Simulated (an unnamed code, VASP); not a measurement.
# AgC64: results and run times by method

The system is a supercell of composition AgC64 with a charge of +1 per cell.

Cell: 65 atoms, edges of 7.108 Å, angles of 90°, 5.52 Å³ per atom. Single points with forces and populations, run with the unnamed code. Settings: no spin polarisation. Each one ran with one NVIDIA H100 GPU and 2 threads of an AMD EPYC 7R13 (Zen 3).
- PBE (plane waves to 420 eV with PAW; 1×1×1 shifted mesh; symmetry off; also analysis of states): 14 s; gap 2.26 eV, largest force 0.110 eV/Å
- PBEsol (plane waves to 420 eV with PAW; 3×3×3 mesh): 14 s; gap 1.64 eV, largest force 0.444 eV/Å
- r²SCAN (plane waves to 500 eV with PAW; 1×1×1 shifted mesh; symmetry off; also analysis of states): 16 s; gap 2.45 eV, largest force 0.264 eV/Å

No ratio to PBE is drawn for r²SCAN, since the runs differ in settings.

The cell is the same as above. Single points with forces and stress, computed with VASP 6.6.1. Settings: plane waves to 520 eV with PAW (Ag, C); a 1×1×1 k mesh; no spin polarisation. Each run used 1 MPI rank on an AMD EPYC (Zen 5).
- PBEsol: largest force 0.470 eV/Å
- HSE06 (PRECFOCK = Fast; also fields on a grid): largest force 0.590 eV/Å

HSE06 includes a first step with PBE.

Each step of the HSE06 run was launched with `mpirun -np 1 vasp_gam > vasp.out`.

Each time is the wall time of a single run on a host shared with other jobs, which makes it rough. Other jobs may have used the GPU too. The times of the unnamed code are those of a development build of December 2026. Gaps lie between the cell's highest filled and lowest empty level on the k mesh. The 1×1×1 mesh is coarse, and a denser one would cost more. Results belong to these settings; their convergence is not shown here.
